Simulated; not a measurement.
# The cost of calculations on AlSiNH3OCl

AlSiNH3OCl (SMILES N=[SiH][O][AlH][Cl]) has 8 atoms, and is taken here as neutral and with spin multiplicity 1. A run at the r²SCAN-D4/def2-SVP level (97 basis functions) finished in 2.1 s, on 2 threads of an Arm Neoverse V2.

Neighbour distances include: Al–Cl 2.02 Å, Si–O 1.64 Å, Al–O 1.67 Å, Si–N 1.61 Å. Single points, run with an electronic-structure code. Each one ran with 2 threads of an Arm Neoverse V2.

| Method | Basis | Energy (hartree) | HOMO–LUMO gap (eV) | Wall time | Notes |
| --- | --- | --- | --- | --- | --- |
| r²SCAN-D4 | def2-SVP (97 functions) | −1123.47495 | 4.65 | 2.1 s | no search from other starts |
| HF | STO-3G (40 functions) | −1108.59187 | – | 0.18 s |  |

No ratio is drawn from the two times, since the runs differ in settings.

The r²SCAN-D4/def2-SVP run was launched with `dft run input.yaml --threads 2 --pin off --max-ram 4350MiB --events-out events.jsonl --progress --plain --runs-dir runs`.

Each time is the wall time of a single run on a host shared with other jobs, which makes it rough. The times of the program are those of a development build of December 2026. Unless noted, its times include a search for a lower state from other starts. Results belong to these settings; their convergence is not shown here.
